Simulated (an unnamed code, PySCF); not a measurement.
What r²SCAN and CCSD(T) cost for C4H9N

C4H9N (SMILES CC1CC1N) has 14 atoms, and is taken here as neutral and with spin multiplicity 1. A run at the CCSD(T)/def2-SVP level (115 basis functions) needed 6.3 s in the unnamed code, on 2 threads of an AMD EPYC 9R45 (Zen 5).

Neighbour distances: C–N 1.43 Å, C–C 1.49 to 1.51 Å, N–H 1.02 Å, C–H 1.09 to 1.10 Å. Single points, run with the unnamed code. Each run used 2 threads of an AMD EPYC 9R45 (Zen 5).

Method   Basis                       Energy (hartree)  Correlation energy (hartree)  Wall time  Notes
MP2      def2-TZVPP (281 functions)  −212.10107        −0.90060                      3.6 s      5 frozen orbitals
CCSD(T)  def2-SVP (115 functions)    −211.78385        −0.81601                      6.3 s      5 frozen orbitals

No ratio is drawn from the two times, since the runs differ in settings.

Another geometry was used too. Neighbour distances: C–N 1.43 Å, C–C 1.50 to 1.51 Å, N–H 1.02 Å, C–H 1.09 to 1.10 Å. Single point, run with PySCF 2.14.0 (with in-house routines). Settings: def2-TZVP (209 functions); density fitting; B3LYP-D3(BJ). Result: energy −212.65805 hartree, HOMO–LUMO gap 7.02 eV, dipole 1.13 D.

Another geometry was used too. Neighbour distances: C–N 1.43 Å, C–C 1.50 to 1.51 Å, N–H 1.01 to 1.02 Å, C–H 1.08 to 1.09 Å. Single point, run with the unnamed code. Settings: def2-SVP (115 functions); no search from other starts. r²SCAN-D4 took 1.0 s on 2 threads of an AMD EPYC 9R45 (Zen 5). Result: energy −212.26969 hartree, HOMO–LUMO gap 6.86 eV.

The CCSD(T)/def2-SVP run was launched with:
    dft run input.yaml --threads 2 --pin off --max-ram 5220MiB --events-out events.jsonl --progress --plain --runs-dir runs

Times are wall-clock times, each measured once on a host shared with other jobs, which makes it rough. The times of the unnamed code are those of a development build of December 2026. Unless noted, its times include a search for a lower state from other starts. Results belong to these settings; their convergence is not shown here.
